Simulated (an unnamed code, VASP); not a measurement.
# How long does r²SCAN take for CeIr3Si2?

The system is a crystal of composition CeIr3Si2. A relaxation of cell and atoms at the r²SCAN level (6 atoms, 4×4×5 k mesh) needed 71 s in the unnamed code, on 1 thread of an Intel Xeon 6975P-C (Granite Rapids).

Starting cell: 6 atoms, space group P6/mmm, edges of 5.906, 5.906 and 3.325 Å, angles of 90°, 90° and 120°, 16.74 Å³ per atom. Relaxation of cell and atoms, computed with the unnamed code. Settings: plane waves to 500 eV with PAW; a 4×4×5 k mesh; no spin polarisation. r²SCAN took 71 s on 1 thread of an Intel Xeon 6975P-C (Granite Rapids). Result: relaxed volume 16.38 Å³/atom, no gap.

Another cell: 6 atoms, space group P6/mmm, edges of 5.867, 5.867 and 3.259 Å, angles of 90°, 90° and 60°, 16.19 Å³ per atom. Single point with forces, stress and fields on a grid, run with VASP 6.6.1. Settings: plane waves to 500 eV with PAW (Ce, Ir, Si); a 4×4×6 k mesh; no spin polarisation; PBE. Result: no gap, pressure 13.6 GPa.

The r²SCAN run was launched with `dft run input.yaml --threads 1 --pin off --max-ram 2560MiB --backend cpu --events-out ev --progress --plain --runs-dir out`.

Times are wall-clock times, each measured once on a host shared with other jobs, which makes it rough. The unnamed code was a development build of December 2026, and later builds may differ in speed. The results hold for the settings shown, and need not be converged.
